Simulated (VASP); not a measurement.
# How long does r²SCAN take for BaMgAsF?

The system is a crystal of composition BaMgAsF. A relaxation of cell and atoms at the r²SCAN level (8 atoms, 6×6×4 k mesh) took 15 min in VASP, with 2 MPI ranks on an Intel Xeon Platinum 8488C (Sapphire Rapids).

Starting cell: 8 atoms, space group P4/nmm, edges of 4.386, 4.386 and 9.592 Å, angles of 90°, 23.06 Å³ per atom. Relaxations of cell and atoms, run with VASP 6.6.1. Settings: plane waves to 600 eV with PAW (As, Ba_sv, F, Mg); a 6×6×4 k mesh; no spin polarisation.

| Method | Relaxed volume (Å³/atom) | Gap (eV) | Wall time | Hardware |
| --- | --- | --- | --- | --- |
| PBE | 23.87 | 1.56 | 2.4 min | 2 MPI ranks, Intel Xeon 6975P-C (Granite Rapids) |
| RPBE | 24.91 | 1.63 | 6.3 min | 2 MPI ranks, Intel Xeon Platinum 8488C (Sapphire Rapids) |
| r²SCAN | 23.40 | 1.95 | 15 min | 2 MPI ranks, Intel Xeon Platinum 8488C (Sapphire Rapids) |

No ratio to PBE is drawn for r²SCAN, since the runs differ in hardware. The cell relaxes to 23.40 Å³ per atom with r²SCAN, against 23.87 with PBE.

The r²SCAN run was launched with `mpirun -np 2 vasp_std > vasp.out`.

Each time is the wall time of a single run on a shared host, where other jobs can slow it. Gaps are read on the k mesh, which can miss the band edges. Results belong to these settings; their convergence is not shown here.
